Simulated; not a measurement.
# The cost of calculations on EuBi

The system is a crystal of composition EuBi. A run at the r²SCAN level (4 atoms, 10×10×5 k mesh) needed 82 s, on 2 threads of an Intel Xeon at 2.7 GHz. Every run below took under five minutes.

Cell: 4 atoms, space group Fm-3m, edges of 4.661, 4.661 and 9.321 Å, angles of 60°, 35.79 Å³ per atom. Single points with forces, stress, populations and fields on a grid, computed with an electronic-structure code. Settings: a 10×10×5 k mesh; spin-polarised. Each one ran with 2 threads of an Intel Xeon at 2.7 GHz.

| Method | Basis | Gap (eV) | Pressure (GPa) | Wall time | Notes |
| --- | --- | --- | --- | --- | --- |
| PBE | PAW, 420 eV | none | 0.0 | 4.5 min | started from an earlier run; also bands on a path, DOS and Bader charges |
| r²SCAN | PAW, 500 eV | none | −0.1 | 82 s |  |

No cost ratio is given, since the runs differ in settings.

The r²SCAN run was launched with `dft run input.yaml --threads 2 --pin off --max-ram 2662MiB --backend cpu --events-out ev --progress --plain --runs-dir out`.

Each time is the wall time of a single run on a shared host, where other jobs can slow it. The program was a development build of December 2026, and later builds may differ in speed. With spin, its times can include a search for a lower state. Results belong to these settings; their convergence is not shown here.
